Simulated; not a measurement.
# Timings for SiNH2SF: r²SCAN, CCSD(T) and more

SiNH2SF (SMILES N=[Si](F)S) has 6 atoms, and is taken here as neutral and with spin multiplicity 1. A run at the CCSD(T)/def2-TZVP level (148 basis functions) finished in 30 s, on 1 thread of an Arm Neoverse V2. Every run below took under a minute.

Neighbour distances include: Si–S 2.10 Å, Si–F 1.62 Å, Si–N 1.58 Å, S–H 1.35 Å. Single points, computed with an electronic-structure code. Hardware for each run: 1 thread of an Arm Neoverse V2.
- PBE0 (def2-TZVPD, 184 functions; also forces): 6.3 s; energy −843.22807 hartree, HOMO–LUMO gap 6.24 eV, dipole 0.85 D
- CCSD(T) (def2-TZVP, 148 functions; 12 frozen orbitals): 30 s; energy −842.46483 hartree, correlation energy −0.79157 hartree

No cost ratio is given, since the runs differ in settings.

Another geometry was used too. Neighbour distances include: Si–S 2.11 Å, Si–F 1.60 Å, Si–N 1.61 Å, S–H 1.32 Å. Single point, run with an electronic-structure code. Settings: def2-SVP (74 functions); no search from other starts. r²SCAN-D4 took 1.7 s on 1 thread of an Arm Neoverse V2. Result: energy −843.07870 hartree.

The CCSD(T)/def2-TZVP run was launched with `dft run input.yaml --threads 1 --pin off --max-ram 2610MiB --events-out events.jsonl --progress --plain --runs-dir runs`.

Times are wall-clock times, each measured once on a shared host, where other jobs can slow it. The times of the program are those of a development build of December 2026. Unless noted, its times include a search for a lower state from other starts. Results belong to these settings; their convergence is not shown here.
